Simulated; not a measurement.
# How long does PBE0 take for AlGe20H32?

AlGe20H32 has 53 atoms, and is taken here with a charge of −1 and with spin multiplicity 3, which need not be its ground state. A run at the PBE0-D4/def2-TZVP level (1189 basis functions) needed 42 s, on one NVIDIA H100 GPU and 11 threads of an AMD EPYC 7R13 (Zen 3). Every run below took under five minutes.

Neighbour distances: Ge–Ge 2.45 to 2.47 Å, Al–Ge 2.51 to 2.52 Å, Ge–H 1.56 to 1.57 Å, Al–H 1.62 Å. Single points, computed with an electronic-structure code. Settings: unrestricted; density fitting. Hardware for each run: one NVIDIA H100 GPU and 11 threads of an AMD EPYC 7R13 (Zen 3).
- PBE-D4 (def2-TZVP, 1189 functions; no search from other starts; started from an earlier run): 22 s; energy −41795.78184 hartree
- BHLYP-D4 (ANO-RCC-VTZP, 1342 functions): 3.1 min; energy −42238.31147 hartree
- PBE0-D4 (def2-TZVP, 1189 functions; no search from other starts): 42 s; energy −41796.90269 hartree

No ratio to PBE-D4/def2-TZVP is drawn for BHLYP-D4/ANO-RCC-VTZP or PBE0-D4/def2-TZVP, since the runs differ in settings. The highest filled level lies above zero in at least one run, where the extra charge is then held only by the finite basis.

The PBE0-D4/def2-TZVP run was launched with `dft run in.yaml --threads 11 --pin off --events-out ev --progress --plain --max-ram 174080MiB --backend cuda --devices 0, --max-vram 75GiB`.

Each time is the wall time of a single run on a shared host, where other jobs can slow it. The times of the program are those of a development build of December 2026. Unless noted, its times include a search for a lower state from other starts. The results hold for the settings shown, and need not be converged.
